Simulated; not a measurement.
# What PBE and r²SCAN cost for Pt2Te

The system is a crystal of composition Pt2Te. A run at the r²SCAN level (12 atoms, 6×6×4 k mesh) needed 1.9 min, on 1 thread of an Intel Xeon at 2.7 GHz. Every run below took under five minutes.

Cell: 12 atoms, space group Pnma, edges of 5.478, 4.871 and 8.437 Å, angles of 90°, 18.76 Å³ per atom. Single points with forces and stress, run with an electronic-structure code. Settings: a 6×6×4 k mesh; no spin polarisation. Each one ran with 1 thread of an Intel Xeon at 2.7 GHz.
- PBE (plane waves to 420 eV with PAW; also bands on a path, DOS, populations and fields on a grid): 4.8 min; no gap, pressure 0.0 GPa, largest force 0.006 eV/Å
- r²SCAN (plane waves to 500 eV with PAW): 1.9 min; no gap, pressure −3.3 GPa, largest force 0.253 eV/Å

No cost ratio is given, since the runs differ in settings.

The r²SCAN run was launched with `dft run input.yaml --threads 1 --pin off --max-ram 2560MiB --backend cpu --events-out ev --progress --plain --runs-dir out`.

Times are wall-clock times, each measured once on a host shared with other jobs, which makes it rough. The times of the program are those of a development build of December 2026. The results hold for the settings shown, and need not be converged.
